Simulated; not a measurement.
# The cost of calculations on C2H5ClN2

C2H5ClN2 has 10 atoms, and is taken here as neutral and with spin multiplicity 1. A geometry optimisation at the CAM-B3LYP-D4/6-31G* level (89 basis functions) took 84 s, on 2 threads of an Arm Neoverse V1. Every run below took under five minutes.

Neighbour distances at the start: C–Cl 1.71 Å, C–N 1.33 to 1.47 Å, N–H 0.96 to 1.05 Å, C–H 1.04 to 1.14 Å. Geometry optimisation, computed with an electronic-structure code. Settings: 6-31G* (89 functions). CAM-B3LYP-D4 took 84 s on 2 threads of an Arm Neoverse V1. Result: energy −648.82134 hartree, dipole 1.95 D.

Neighbour distances at the start: C–Cl 1.68 Å, C–N 1.30 to 1.44 Å, N–H 0.98 to 1.04 Å, C–H 1.07 to 1.17 Å. Geometry optimisation, run with an electronic-structure code. Settings: 6-31G* (89 functions); unrestricted. PBE-D4 took 61 s on 2 threads of an Arm Neoverse V1. Result: energy −648.41986 hartree, dipole 2.27 D.

The CAM-B3LYP-D4 run was launched with `dft run input.yaml --threads 2 --pin off --max-ram 3072MiB --backend cpu --events-out ev --progress --plain --runs-dir out`.

Times are wall-clock times, each measured once on a host shared with other jobs, which makes it rough. The program was a development build of December 2026, and later builds may differ in speed. Unless noted, its times include a search for a lower state from other starts. The results hold for the settings shown, and need not be converged.
